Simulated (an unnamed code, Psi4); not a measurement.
# How long does CCSD(T) take for ZrHSeF3?

ZrHSeF3 (SMILES [F][Zr]([F])([F])[SeH]) has 6 atoms, and is taken here as neutral and with spin multiplicity 1. A run at the CCSD(T)/def2-TZVPP level (211 basis functions) finished in 4.4 min in the unnamed code, on 4 threads of an Arm Neoverse V1.

Neighbour distances: Zr–Se 2.58 Å, Zr–F 1.89 Å, Se–H 1.47 Å. Single points, computed with the unnamed code. Settings: core potential. Hardware for each run: 4 threads of an Arm Neoverse V1.

| Method | Basis | Energy (hartree) | Correlation energy (hartree) | HOMO–LUMO gap (eV) | Dipole (D) | Wall time | Notes |
| --- | --- | --- | --- | --- | --- | --- | --- |
| BLYP-D4 | def2-TZVPP (211 functions) | −2749.19849 | – | 3.70 | – | 2.6 s |  |
| revPBE-D4 | def2-TZVPP (211 functions) | −2748.94136 | – | 3.80 | – | 2.5 s |  |
| B97M-V | def2-TZVPP (211 functions) | −2748.65561 | – | 4.26 | – | 11 s |  |
| r²SCAN-D4 | def2-TZVPP (211 functions) | −2749.08954 | – | 4.21 | 0.38 | 6.0 s | also forces |
| HSE06-D4 | def2-TZVPP (211 functions) | −2748.60055 | – | 4.98 | – | 3.8 s |  |
| PBE0-D4 | def2-TZVPP (211 functions) | −2748.61070 | – | 5.76 | – | 3.5 s |  |
| r²SCANh-D4 | def2-TZVPP (211 functions) | −2749.05045 | – | 4.95 | – | 6.5 s |  |
| PBE-QIDH | def2-TZVPP (211 functions) | −2748.19680 | – | – | – | 6.5 s | 12 frozen orbitals |
| MP2 | def2-QZVPP (371 functions) | −2747.59078 | −1.80034 | – | – | 16 s | 12 frozen orbitals |
| RPA@PBE | def2-TZVPP (211 functions) | −2747.66546 | −2.03895 | – | – | 5.5 s | 12 frozen orbitals |
| CCSD(T) | def2-TZVPP (211 functions) | −2747.14378 | −1.41946 | – | – | 4.4 min | 12 frozen orbitals |

With matching settings and hardware, PBE-QIDH/def2-TZVPP took about 2.5 times as long as BLYP-D4/def2-TZVPP, RPA@PBE/def2-TZVPP about 2.1 times and CCSD(T)/def2-TZVPP about 100 times. No ratio to BLYP-D4/def2-TZVPP is drawn for r²SCAN-D4/def2-TZVPP or MP2/def2-QZVPP, since the runs differ in settings.

Neighbour distances: Zr–Se 2.58 Å, Zr–F 1.89 Å, Se–H 1.47 Å. Single points, computed with Psi4 1.11. Settings: density fitting; core potential. Each run used 2 threads of an Intel Xeon at 2.5 GHz (Skylake/Cascade Lake).

| Method | Basis | Energy (hartree) | Correlation energy (hartree) | HOMO–LUMO gap (eV) | Dipole (D) | Notes |
| --- | --- | --- | --- | --- | --- | --- |
| PBE-D4 | def2-TZVPP (211 functions) | −2748.57148 | – | 3.80 | 0.57 |  |
| r²SCAN-D4 | def2-TZVPP (211 functions) | −2749.08905 | – | 4.25 | 0.61 |  |
| B3LYP-D4 | def2-TZVPP (211 functions) | −2749.25214 | – | 5.31 | 0.60 |  |
| MP2 | def2-QZVPP (371 functions) | −2747.59015 | −1.80020 | – | – | 12 frozen orbitals; density fitting for correlation |

No ratio to PBE-D4/def2-TZVPP is drawn for r²SCAN-D4/def2-TZVPP, B3LYP-D4/def2-TZVPP or MP2/def2-QZVPP, since the runs differ in settings.

The CCSD(T)/def2-TZVPP run was launched with `dft run in.yaml --threads 4 --pin off --events-out ev --progress --plain --max-ram 10444MiB`.

Each time is the wall time of a single run on a host shared with other jobs, which makes it rough. The times of the unnamed code are those of a development build of December 2026. Unless noted, its times include a search for a lower state from other starts. The results hold for the settings shown, and need not be converged.
